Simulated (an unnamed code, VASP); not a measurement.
# How long does r²SCAN take for CaClF?

The system is a crystal of composition CaClF. A relaxation of cell and atoms at the r²SCAN+rVV10 level (6 atoms, 6×6×4 k mesh) needed 28 s in the unnamed code, on 2 threads of an Arm Neoverse V2.

Starting cell: 6 atoms, space group P6_3/mmc, edges of 4.308, 4.308 and 6.416 Å, angles of 90°, 90° and 120°, 17.19 Å³ per atom. Relaxation of cell and atoms, run with the unnamed code. Settings: plane waves to 500 eV with PAW; a 6×6×4 k mesh; no spin polarisation. r²SCAN+rVV10 took 28 s on 2 threads of an Arm Neoverse V2. Result: relaxed volume 17.34 Å³/atom, gap 2.56 eV.

Another cell: 6 atoms, space group P6_3/mmc, edges of 4.596, 4.596 and 6.021 Å, angles of 90°, 90° and 120°, 18.36 Å³ per atom. Single point with forces, stress and fields on a grid, run with VASP 6.6.1. Settings: plane waves to 520 eV with PAW (Ca_sv, Cl, F); a 3×3×2 k mesh; no spin polarisation; PBE. Result: gap 4.03 eV, pressure −0.1 GPa.

A busy host probably lengthened the run of PBE.

The r²SCAN+rVV10 run was launched with `dft run input.yaml --threads 2 --pin off --max-ram 2211MiB --backend cpu --events-out ev --progress --plain --runs-dir out`.

Times are wall-clock times, each measured once on a host shared with other jobs, which makes it rough. The times of the unnamed code are those of a development build of December 2026. Gaps are read on the k mesh, which can miss the band edges. The results hold for the settings shown, and need not be converged.
